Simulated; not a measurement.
# The cost of calculations on GeH4O

GeH4O has 6 atoms, and is taken here with a charge of +1 and with spin multiplicity 2. A run at the CCSDT(Q)/cc-pVDZ level (61 basis functions) needed 2.6 min, on 1 thread of an Intel Xeon at 2.5 GHz. Every run below took under five minutes.

Neighbour distances: Ge–O 1.78 Å, Ge–H 1.53 to 1.54 Å, O–H 0.96 Å. Single points, run with an electronic-structure code. Settings: cc-pVDZ (61 functions). Hardware for each run: 1 thread of an Intel Xeon at 2.5 GHz.

| Method | Energy (hartree) | Correlation energy (hartree) | Wall time | Notes |
| --- | --- | --- | --- | --- |
| LDA | −2150.47129 | – | 4.7 s | unrestricted |
| PBE | −2153.81260 | – | 8.5 s | unrestricted |
| r²SCAN | −2154.16267 | – | 16 s | unrestricted |
| HF | −2152.17195 | – | 5.5 s | unrestricted |
| B3LYP | −2154.25759 | – | 6.0 s | unrestricted |
| PBE0 | −2153.86239 | – | 6.0 s | unrestricted |
| ωB97M-V | −2154.04832 | – | 17 s | unrestricted |
| B2PLYP | −2153.71327 | – | 13 s | 15 frozen orbitals; unrestricted |
| MP2 | −2152.41448 | −0.24751 | 1.9 s | 15 frozen orbitals; restricted open-shell; no search from other starts |
| RPA@PBE | −2152.61310 | −0.50708 | 12 s | 15 frozen orbitals; unrestricted |
| CCSD(T) | −2152.46512 | −0.29317 | 25 s | 15 frozen orbitals; unrestricted |
| CCSDT(Q) | −2152.46754 | −0.29558 | 2.6 min | 15 frozen orbitals; unrestricted |

No ratio to PBE is drawn for the higher levels, because of different settings or searches for a lower state. CCSDT(Q) lies 2.42 millihartree below CCSD(T). The T1 diagnostic reaches 0.065, so coupled cluster is less dependable here than usual.

The CCSDT(Q) run was launched with `dft run in.yaml --threads 1 --pin off --events-out ev --progress --plain --max-ram 2393MiB`.

Times are wall-clock times, each measured once on a shared host, where other jobs can slow it. The times of the program are those of a development build of December 2026. Unless noted, its times include a search for a lower state from other starts. Results belong to these settings; their convergence is not shown here.
